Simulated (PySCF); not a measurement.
# The cost of calculations on CH7GeNOSi

CH7GeNOSi (SMILES O=CN[SiH2][GeH3]) has 12 atoms, and is taken here as neutral and with spin multiplicity 1. An NMR calculation at the B3LYP/pcSseg-1 level (151 basis functions) needed 15 s in PySCF, on 1 thread of an Arm Neoverse V2. Every run below took under a minute.

Neighbour distances include: Ge–Si 2.38 Å, Si–N 1.79 Å, C–O 1.21 Å, C–N 1.36 Å. NMR calculations, run with PySCF 2.14.0 (with in-house routines). Settings: pcSseg-1 (151 functions); density fitting. Each one ran with 1 thread of an Arm Neoverse V2.

| Method | Mean C shielding (ppm) | Mean H shielding (ppm) | HOMO–LUMO gap (eV) | Wall time |
| --- | --- | --- | --- | --- |
| B97-D | 21.5 | 26.67 | 5.34 | 19 s |
| PBE | 18.8 | 26.39 | 5.21 | 19 s |
| B3LYP | 12.7 | 26.71 | 7.35 | 15 s |
| PBE0 | 18.0 | 26.54 | 7.85 | 15 s |
| WP04 | 5.8 | 27.25 | 6.73 | 15 s |

At the same numerical settings on the same kind of machine, PBE0 took about 0.80 times as long as PBE. A ratio under one can come from fewer iterations or a quieter host.

Times are wall-clock times, each measured once on a shared host, where other jobs can slow it. The results hold for the settings shown, and need not be converged.
